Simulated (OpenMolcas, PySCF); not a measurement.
# Timings for CH2S: PBE, CCSDT and more

CH2S (SMILES [CH2][S-]) has 4 atoms, and is taken here with a charge of −1 and with spin multiplicity 4, which need not be its ground state. A run at the CCSDT/STO-6G level (16 basis functions) needed 1.3 s in PySCF, on 1 thread of an Arm Neoverse V1.

Neighbour distances: C–S 1.70 Å, C–H 1.09 Å. Single points, computed with PySCF 2.14.0. Settings: STO-6G (16 functions); unrestricted. Each run used 1 thread of an Arm Neoverse V1.

| Method | Energy (hartree) | Correlation energy (hartree) | Wall time | Notes |
| --- | --- | --- | --- | --- |
| PBE | −435.18462 | – | 3.6 s |  |
| SVWN5 | −433.60446 | – | 2.4 s |  |
| r²SCAN | −435.40199 | – | 5.1 s |  |
| B3LYP | −435.43368 | – | 3.9 s |  |
| M06-2X | −435.36575 | – | 5.7 s |  |
| PBE0 | −435.24972 | – | 3.6 s |  |
| B2PLYP | −435.17898 | – | 4.2 s | 6 frozen orbitals |
| MP2 | −434.57614 | −0.03365 | 0.90 s | 6 frozen orbitals |
| CISD | −434.59176 | −0.04926 | 0.97 s | 6 frozen orbitals |
| CCSD(T) | −434.59305 | −0.05055 | 0.99 s | 6 frozen orbitals |
| CCSDT | −434.59327 | −0.05077 | 1.3 s | 6 frozen orbitals |

With matching settings and hardware, r²SCAN took about 1.4 times as long as PBE, PBE0 about as long and B2PLYP about 1.2 times. No ratio to PBE is drawn for some of the others, because of a very short run. The highest filled level lies above zero in at least one run, where the extra charge is then held only by the finite basis. CCSDT lies 0.22 millihartree below CCSD(T).

The geometry is the same as above. Single points, computed with OpenMolcas 26.06. Settings: STO-3G (16 functions); unrestricted. Each run used 1 thread of an Arm Neoverse V2.

| Method | Energy (hartree) |
| --- | --- |
| PBE | −431.78175 |
| r²SCAN | −431.99656 |
| HF | −431.16510 |
| PBE0 | −431.85463 |

The highest filled level lies above zero in at least one run, where the extra charge is then held only by the finite basis.

The CCSDT/STO-6G run was launched with `OMP_NUM_THREADS=1 python run.py`.

Times are wall-clock times, each measured once on a host shared with other jobs, which makes it rough. Results belong to these settings; their convergence is not shown here.
